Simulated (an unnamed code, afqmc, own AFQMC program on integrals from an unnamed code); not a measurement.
The cost of calculations on HBrF

HBrF has 3 atoms, and is taken here as neutral and with spin multiplicity 2. A run at the CCSDT(Q)/cc-pVDZ level (46 basis functions) needed 28 s in the unnamed code, on 1 thread of an Intel Xeon Platinum 8259CL (Cascade Lake).

Neighbour distances: F–H 0.90 Å. No bond of normal length joins Br and HF, which come within 2.11 Å. The geometry need not be a minimum. Single points, run with the unnamed code.

Method         Basis                      Energy (hartree)  Correlation energy (hartree)  Wall time  Hardware                                             Notes
PBE            cc-pVDZ (46 functions)     −2674.03045       –                             5.5 s      1 thread, Intel Xeon Platinum 8259CL (Cascade Lake)  unrestricted
B97M-V         cc-pVDZ (46 functions)     −2674.01692       –                             17 s       1 thread, Intel Xeon Platinum 8259CL (Cascade Lake)  unrestricted
r²SCAN         cc-pVDZ (46 functions)     −2674.45949       –                             11 s       1 thread, Intel Xeon Platinum 8259CL (Cascade Lake)  unrestricted
HF             cc-pVDZ (46 functions)     −2672.38310       –                             2.7 s      1 thread, Intel Xeon Platinum 8259CL (Cascade Lake)  unrestricted
B3LYP          cc-pVDZ (46 functions)     −2674.54790       –                             2.3 s      1 thread, Intel Xeon Platinum 8259CL (Cascade Lake)  unrestricted
PBE0           cc-pVDZ (46 functions)     −2674.12608       –                             2.5 s      1 thread, Intel Xeon Platinum 8259CL (Cascade Lake)  unrestricted
ωB97M-V        cc-pVDZ (46 functions)     −2674.34604       –                             9.0 s      1 thread, Intel Xeon Platinum 8259CL (Cascade Lake)  unrestricted
B2PLYP         cc-pVDZ (46 functions)     −2674.01641       –                             2.8 s      1 thread, Intel Xeon Platinum 8259CL (Cascade Lake)  15 frozen orbitals; unrestricted
MP2            STO-3G (24 functions)      −2643.21831       −0.01533                      1.1 s      1 thread, Intel Xeon Platinum 8259CL (Cascade Lake)  15 frozen orbitals; unrestricted
RPA@PBE        cc-pVDZ (46 functions)     −2672.83181       −0.48163                      8.5 s      1 thread, Intel Xeon Platinum 8259CL (Cascade Lake)  15 frozen orbitals; unrestricted
MRCISD+Q(3,3)  cc-pVDZ (46 functions)     −2672.70024       –                             10 s       1 thread, Intel Xeon Platinum 8259CL (Cascade Lake)  frozen core; restricted open-shell
CCSD(T)        cc-pVDZ (46 functions)     −2672.70134       −0.31825                      9.0 s      1 thread, Intel Xeon Platinum 8259CL (Cascade Lake)  15 frozen orbitals; unrestricted
CCSD(T)        def2-TZVPP (93 functions)  −2672.89971       −0.44086                      4.3 s      1 × NVIDIA H100 + 1 thread, AMD EPYC 7R13 (Zen 3)    15 frozen orbitals; unrestricted
CCSDT(Q)       cc-pVDZ (46 functions)     −2672.70215       −0.31905                      28 s       1 thread, Intel Xeon Platinum 8259CL (Cascade Lake)  15 frozen orbitals; unrestricted

No ratio to PBE/cc-pVDZ is drawn for the higher levels, because of different hardware or settings or searches for a lower state. CCSDT(Q)/cc-pVDZ lies 0.81 millihartree below CCSD(T)/cc-pVDZ.

The geometry is the same as above. Single point, computed with afqmc (an in-house AFQMC program). Settings: cc-pVTZ (87 functions); unrestricted; 15 correlated electrons; integrals made beforehand. AFQMC/CISD (phaseless, with the CISD trial state; statistical error 0.22 millihartree) result: energy −2672.94031 hartree.

The CCSDT(Q)/cc-pVDZ run was launched with:
    dft run in.yaml --threads 1 --pin off --events-out ev --progress --plain --max-ram 2393MiB

Times are wall-clock times, each measured once on a shared host, where other jobs can slow it. Other jobs may have used the GPU too. The times of the unnamed code are those of a development build of December 2026. Unless noted, its times include a search for a lower state from other starts. The results hold for the settings shown, and need not be converged.
